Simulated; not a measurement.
# How long does CCSD(T) take for C3H8GaGeN?

C3H8GaGeN (SMILES [CH3][GaH][CH]([GeH3])C#N) has 14 atoms, and is taken here as neutral and with spin multiplicity 1. A run at the CCSD(T)/def2-SVP level (160 basis functions) took 2.4 min, on 2 threads of an Intel Xeon at 2.5 GHz (Skylake/Cascade Lake).

Neighbour distances include: Ge–C 1.98 Å, Ga–C 1.95 to 2.01 Å, C–N 1.16 Å, C–C 1.44 Å. Single points, run with an electronic-structure code. Hardware for each run: 2 threads of an Intel Xeon at 2.5 GHz (Skylake/Cascade Lake).
- MP2 (def2-TZVPP, 332 functions; 22 frozen orbitals): 48 s; energy −4172.55768 hartree, correlation energy −1.18270 hartree
- CCSD(T) (def2-SVP, 160 functions; 22 frozen orbitals): 2.4 min; energy −4171.75220 hartree, correlation energy −1.08497 hartree

No ratio is drawn from the two times, since the runs differ in settings.

Another geometry was used too. Neighbour distances include: Ge–C 1.98 Å, Ga–C 2.03 to 2.07 Å, C–N 1.15 Å, C–C 1.42 Å. Single point, computed with an electronic-structure code. Settings: def2-SVP (160 functions); no search from other starts. r²SCAN-D4 took 6.6 s on 2 threads of an Intel Xeon at 2.5 GHz (Skylake/Cascade Lake). Result: energy −4174.95443 hartree, HOMO–LUMO gap 4.43 eV.

The CCSD(T)/def2-SVP run was launched with `dft run input.yaml --threads 2 --pin off --max-ram 5220MiB --events-out events.jsonl --progress --plain --runs-dir runs`.

Times are wall-clock times, each measured once on a shared host, where other jobs can slow it. The times of the program are those of a development build of December 2026. Unless noted, its times include a search for a lower state from other starts. Results belong to these settings; their convergence is not shown here.
